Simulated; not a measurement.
# How long does CCSD(T) take for Li2Si4?

Li2Si4 has 6 atoms, and is taken here as neutral and with spin multiplicity 1. A run at the CCSD(T)/def2-TZVPP level (206 basis functions) needed 53 s, on 4 threads of an Arm Neoverse N1, building on an earlier run.

Neighbour distances: Si–Si 2.24 to 2.50 Å, Li–Si 2.45 Å. Single points, computed with an electronic-structure code. Settings: no search from other starts; started from an earlier run. Hardware for each run: 4 threads of an Arm Neoverse N1.

| Method | Basis | Energy (hartree) | Correlation energy (hartree) | HOMO–LUMO gap (eV) | Dipole (D) | Wall time | Notes |
| --- | --- | --- | --- | --- | --- | --- | --- |
| PBE-D4 | def2-TZVP (176 functions) | −1172.43072 | – | 1.65 | 0.03 | 3.6 s | also forces |
| r²SCAN-D4 | def2-TZVP (176 functions) | −1172.92401 | – | 1.83 | – | 7.0 s |  |
| PBE0-D4 | def2-TZVP (176 functions) | −1172.52694 | – | 3.05 | – | 5.5 s |  |
| r²SCAN0-D4 | def2-TZVP (176 functions) | −1172.89906 | – | 3.14 | – | 8.0 s |  |
| PBE-QIDH | def2-TZVP (176 functions) | −1172.16475 | – | – | – | 8.0 s | 20 frozen orbitals |
| CCSD(T) | def2-TZVPP (206 functions) | −1171.20852 | −0.61397 | – | – | 53 s | 20 frozen orbitals |

No ratio to PBE-D4/def2-TZVP is drawn for the higher levels, since the runs differ in settings.

The CCSD(T)/def2-TZVPP run was launched with `dft run in.yaml --threads 4 --pin off --events-out ev --progress --plain --max-ram 3916MiB`.

Each time is the wall time of a single run on a shared host, where other jobs can slow it. The program was a development build of December 2026, and later builds may differ in speed. Results belong to these settings; their convergence is not shown here.
